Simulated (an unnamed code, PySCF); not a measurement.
# What CCSD(T) cost for C2H6O3Si

C2H6O3Si (SMILES O[SiH]1OCCO1) has 12 atoms, and is taken here as neutral and with spin multiplicity 1. A run at the CCSD(T)/def2-SVP level (118 basis functions) took 23 s in the unnamed code, on 2 threads of an Intel Xeon at 2.7 GHz.

Neighbour distances include: Si–O 1.61 to 1.64 Å, C–O 1.40 Å, C–C 1.55 Å, Si–H 1.45 Å. NMR calculations, computed with PySCF 2.14.0 (with in-house routines). Settings: density fitting. Hardware for each run: 1 thread of an Intel Xeon 6975P-C (Granite Rapids).

| Method | Basis | Mean C shielding (ppm) | Mean H shielding (ppm) | HOMO–LUMO gap (eV) | Notes |
| --- | --- | --- | --- | --- | --- |
| B97-D | pcSseg-1 (139 functions) | 115.7 | 27.90 | 6.74 |  |
| BHandHLYP | STO-3G (40 functions) | 185.3 | 31.76 | 14.39 |  |
| PBE0 | pcSseg-1 (139 functions) | 123.1 | 27.83 | 9.16 | also field gradients |

No ratio to B97-D/pcSseg-1 is drawn for BHandHLYP/STO-3G or PBE0/pcSseg-1, since the runs differ in settings.

Another geometry was used too. Neighbour distances include: Si–O 1.64 to 1.67 Å, C–O 1.41 Å, C–C 1.54 Å, Si–H 1.47 Å. Single points, computed with the unnamed code. Each run used 2 threads of an Intel Xeon at 2.7 GHz.

| Method | Basis | Energy (hartree) | Correlation energy (hartree) | Wall time | Notes |
| --- | --- | --- | --- | --- | --- |
| MP2 | def2-TZVPP (281 functions) | −594.18711 | −1.15650 | 14 s | 10 frozen orbitals |
| CCSD(T) | def2-SVP (118 functions) | −593.52238 | −0.98080 | 23 s | 10 frozen orbitals |

No ratio is drawn from the two times, since the runs differ in settings.

Another geometry was used too. Neighbour distances include: Si–O 1.61 to 1.64 Å, C–O 1.40 Å, C–C 1.55 Å, Si–H 1.44 Å. Single point, run with the unnamed code. Settings: def2-SVP (118 functions); no search from other starts. r²SCAN-D4 took 2.3 s on 2 threads of an Intel Xeon at 2.7 GHz. Result: energy −594.58410 hartree.

The CCSD(T)/def2-SVP run was launched with `dft run input.yaml --threads 2 --pin off --max-ram 4350MiB --events-out events.jsonl --progress --plain --runs-dir runs`.

Times are wall-clock times, each measured once on a host shared with other jobs, which makes it rough. The times of the unnamed code are those of a development build of December 2026. Unless noted, its times include a search for a lower state from other starts. Results belong to these settings; their convergence is not shown here.
